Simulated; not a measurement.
# What HF and r²SCAN cost for C3H5ClF

C3H5ClF (SMILES FC[CH+]CCl) has 10 atoms, and is taken here with a charge of +1 and with spin multiplicity 1. A run at the r²SCAN-D4/def2-SVP level (99 basis functions) finished in 1.9 s, on 2 threads of an Arm Neoverse V1.

Neighbour distances: C–Cl 1.77 Å, C–F 1.35 Å, C–C 1.42 to 1.45 Å, C–H 1.09 to 1.11 Å. Single points, run with an electronic-structure code. Each one ran with 2 threads of an Arm Neoverse V1.
- r²SCAN-D4 (def2-SVP, 99 functions; no search from other starts): 1.9 s; energy −676.54739 hartree
- HF (STO-3G, 34 functions): 0.14 s; energy −667.42031 hartree

No cost ratio is given, since the runs differ in settings.

The r²SCAN-D4/def2-SVP run was launched with `dft run input.yaml --threads 2 --pin off --max-ram 4350MiB --events-out events.jsonl --progress --plain --runs-dir runs`.

Times are wall-clock times, each measured once on a shared host, where other jobs can slow it. The program was a development build of December 2026, and later builds may differ in speed. Unless noted, its times include a search for a lower state from other starts. Results belong to these settings; their convergence is not shown here.
